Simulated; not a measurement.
# What PBE and PBE0 cost for C3H5N3

C3H5N3 (SMILES Nc1cc[nH]n1) has 11 atoms, and is taken here as neutral and with spin multiplicity 1. A geometry optimisation at the PBE0-D4/def2-TZVPP level (256 basis functions) took 59 s, on 4 threads of an Arm Neoverse N1. Every run below took under five minutes.

Neighbour distances at the start include: N–N 1.35 Å, C–N 1.34 to 1.39 Å, C–C 1.39 to 1.43 Å, N–H 1.02 Å. Geometry optimisations, computed with an electronic-structure code.
- PBE-D4 (def2-SVP, 109 functions): 4.7 s on 4 threads of an Intel Xeon Platinum 8375C (Ice Lake); energy −281.03701 hartree, dipole 1.53 D
- HF (6-31G*, 100 functions): 9.9 s on 4 threads of an Intel Xeon Platinum 8375C (Ice Lake); energy −279.82486 hartree, dipole 2.31 D
- PBE0-D4 (def2-TZVPP, 256 functions): 59 s on 4 threads of an Arm Neoverse N1; energy −281.36014 hartree, dipole 1.77 D

No ratio to PBE-D4/def2-SVP is drawn for PBE0-D4/def2-TZVPP, since the runs differ in hardware and settings.

The PBE0-D4/def2-TZVPP run was launched with `dft run input.yaml --threads 4 --pin off --max-ram 10240MiB --backend cpu --events-out ev --progress --plain --runs-dir out`.

Times are wall-clock times, each measured once on a host shared with other jobs, which makes it rough. The times of the program are those of a development build of December 2026. Unless noted, its times include a search for a lower state from other starts. The results hold for the settings shown, and need not be converged.
